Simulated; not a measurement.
# The cost of calculations on TaW3

The system is a crystal of composition TaW3. A run at the r²SCAN level (4 atoms, 18×18×18 k mesh) finished in 3.3 min, on 1 thread of an Intel Xeon 6975P-C (Granite Rapids). Every run below took under five minutes.

Cell: 4 atoms, space group R-3m, edges of 5.319 Å, angles of 117°, 16.54 Å³ per atom. Single points with forces, stress, bands on a path, DOS, Bader charges, populations and fields on a grid, computed with an electronic-structure code. Settings: an 18×18×18 k mesh; no spin polarisation. Each run used 1 thread of an Intel Xeon 6975P-C (Granite Rapids).

| Method | Basis | Gap (eV) | Pressure (GPa) | Wall time |
| --- | --- | --- | --- | --- |
| PBE | PAW, 420 eV | none | 0.0 | 1.9 min |
| r²SCAN | PAW, 500 eV | none | −4.1 | 3.3 min |

No ratio is drawn from the two times, since the runs differ in settings.

The r²SCAN run was launched with `dft run input.yaml --threads 1 --pin off --max-ram 2560MiB --backend cpu --events-out ev --progress --plain --runs-dir out`.

Times are wall-clock times, each measured once on a shared host, where other jobs can slow it. The times of the program are those of a development build of December 2026. The results hold for the settings shown, and need not be converged.
